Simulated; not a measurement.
# Timings for W18S37: PBE, HSE06 and more

The system is a supercell of composition W18S37 with a charge of −1 per cell. A run at the HSE06 level (55 atoms, 1×1×1 shifted k mesh) took 72 s, on one NVIDIA H100 GPU and 2 threads of an AMD EPYC 7R13 (Zen 3), building on an earlier run. Every run below took under five minutes.

Cell: 55 atoms, edges of 9.381, 9.381 and 12.165 Å, angles of 90°, 90° and 120°, 16.86 Å³ per atom. Single points with forces, run with an electronic-structure code. Settings: a 1×1×1 shifted k mesh; spin-polarised; total moment held. Each one ran with one NVIDIA H100 GPU and 2 threads of an AMD EPYC 7R13 (Zen 3).
- PBE (plane waves to 550 eV with PAW (an earlier set)): 4.7 s; gap 0.33 eV, largest force 0.013 eV/Å, net moment 1.00 μB
- r²SCAN (plane waves to 500 eV with PAW (an earlier set)): 6.6 s; gap 0.57 eV, largest force 0.339 eV/Å, net moment 1.00 μB
- HSE06 (plane waves to 420 eV with PAW (an earlier set); started from an earlier run; also populations, field gradients and analysis of states): 72 s; largest force 0.562 eV/Å

No ratio to PBE is drawn for r²SCAN or HSE06, since the runs differ in settings. At one k point in this cell, the results of HSE06 may be off.

Each time is the wall time of a single run on a host shared with other jobs, which makes it rough. Other jobs may have used the GPU too. The program was a development build of December 2026, and later builds may differ in speed. With spin, its times can include a search for a lower state. Gaps lie between the cell's highest filled and lowest empty level on the k mesh. The 1×1×1 mesh is coarse, and a denser one would cost more. Results belong to these settings; their convergence is not shown here.
